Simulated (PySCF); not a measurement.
C2H11AsSi2: results and run times by method

C2H11AsSi2 (SMILES CC[As]([SiH3])[SiH3]) has 16 atoms, and is taken here as neutral and with spin multiplicity 1. An NMR calculation at the PBE0/pcSseg-1 level (178 basis functions) took 28 s in PySCF, on 1 thread of an Arm Neoverse V2.

Neighbour distances include: Si–As 2.32 Å, C–As 2.00 Å, C–C 1.52 Å, Si–H 1.47 Å. NMR calculations with field gradients, run with PySCF 2.14.0 (with in-house routines). Settings: density fitting. Each run used 1 thread of an Arm Neoverse V2.

Method  Basis                     Mean C shielding (ppm)  Mean H shielding (ppm)  HOMO–LUMO gap (eV)  Wall time  Notes
OPBE    def2-SVP (151 functions)  176.2                   28.90                   5.21                25 s
PBE0    pcSseg-1 (178 functions)  167.0                   28.82                   6.86                28 s       also fields on a grid

No ratio is drawn from the two times, since the runs differ in settings.

Each time is the wall time of a single run on a shared host, where other jobs can slow it. The results hold for the settings shown, and need not be converged.
